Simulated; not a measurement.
# C8H18S at 2 levels of theory: results, times and hardware

C8H18S (SMILES CCCCSCCCC) has 27 atoms, and is taken here as neutral and with spin multiplicity 3, which need not be its ground state. A run at the r²SCANh-D3(BJ)-ATM/aug-pcseg-2 level (832 basis functions) needed 52 s, on one NVIDIA H100 GPU and 5 threads of an AMD EPYC 7R13 (Zen 3).

Neighbour distances: C–S 1.81 Å, C–C 1.52 Å, C–H 1.09 to 1.10 Å. Single points, computed with an electronic-structure code. Settings: unrestricted.

| Method | Basis | Energy (hartree) | Wall time | Hardware | Notes |
| --- | --- | --- | --- | --- | --- |
| r²SCANh-D3(BJ)-ATM | aug-pcseg-2 (832 functions) | −713.60865 | 52 s | 1 × NVIDIA H100 + 5 threads, AMD EPYC 7R13 (Zen 3) |  |
| PBE-QIDH | 6-31G* (166 functions) | −712.86484 | 75 s | 5 threads, AMD EPYC 7R13 (Zen 3) | 13 frozen orbitals; also forces |

No cost ratio is given, since the runs differ in hardware and settings.

The r²SCANh-D3(BJ)-ATM/aug-pcseg-2 run was launched with `dft run in.yaml --threads 5 --pin off --events-out ev --progress --plain --max-ram 66560MiB --backend cuda --devices 0, --max-vram 37GiB`.

Times are wall-clock times, each measured once on a shared host, where other jobs can slow it. Other jobs may have used the GPU too. The program was a development build of December 2026, and later builds may differ in speed. Unless noted, its times include a search for a lower state from other starts. The results hold for the settings shown, and need not be converged.
